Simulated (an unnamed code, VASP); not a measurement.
# The cost of calculations on Na4SeS

The system is a crystal of composition Na4SeS. A run at the HSE06 level (6 atoms, 4×4×2 k mesh) finished in 46 s in the unnamed code, on 4 threads of an Arm Neoverse V1.

Cell: 6 atoms, space group P4/mmm, edges of 4.697, 4.697 and 6.655 Å, angles of 90°, 24.48 Å³ per atom. Single points with forces, stress and bands on a path, run with the unnamed code. Settings: no spin polarisation. Each run used 4 threads of an Arm Neoverse V1.
- PBE (plane waves to 420 eV with PAW; 6×6×4 mesh): 4.9 s; gap 2.26 eV, pressure 0.8 GPa, largest force 0.010 eV/Å
- r²SCAN (plane waves to 500 eV with PAW; 6×6×4 mesh): 7.3 s; gap 2.82 eV, pressure 0.0 GPa, largest force 0.002 eV/Å
- HSE06 (plane waves to 420 eV with PAW; 4×4×2 mesh; also fields on a grid): 46 s; gap 3.20 eV, pressure 0.2 GPa, largest force 0.006 eV/Å
- PBE0 (plane waves to 420 eV with PAW; 4×4×2 mesh): 48 s; gap 3.86 eV, pressure 0.2 GPa, largest force 0.006 eV/Å
- dielectric-dependent PBE hybrid (plane waves to 420 eV with PAW; 4×4×2 mesh): 62 s; gap 4.00 eV, pressure 0.1 GPa, largest force 0.006 eV/Å

No ratio to PBE is drawn for the higher levels, since the runs differ in settings.

Starting cell: 6 atoms, space group P4/mmm, edges of 4.692, 4.692 and 6.646 Å, angles of 90°, 24.39 Å³ per atom. Relaxation of cell and atoms, run with VASP 6.6.1. Settings: plane waves to 550 eV with PAW (Na_pv, S, Se); a 6×6×4 k mesh; no spin polarisation; r²SCAN+rVV10. Result: relaxed volume 24.04 Å³/atom, gap 2.81 eV.

r²SCAN+rVV10 includes a first relaxation with PBE.

The HSE06 run was launched with `dft run input.yaml --threads 4 --pin off --max-ram 5529MiB --backend cpu --events-out ev --progress --plain --runs-dir out`.

Each time is the wall time of a single run on a host shared with other jobs, which makes it rough. The times of the unnamed code are those of a development build of December 2026. Gaps are read on the k mesh, which can miss the band edges. Results belong to these settings; their convergence is not shown here.
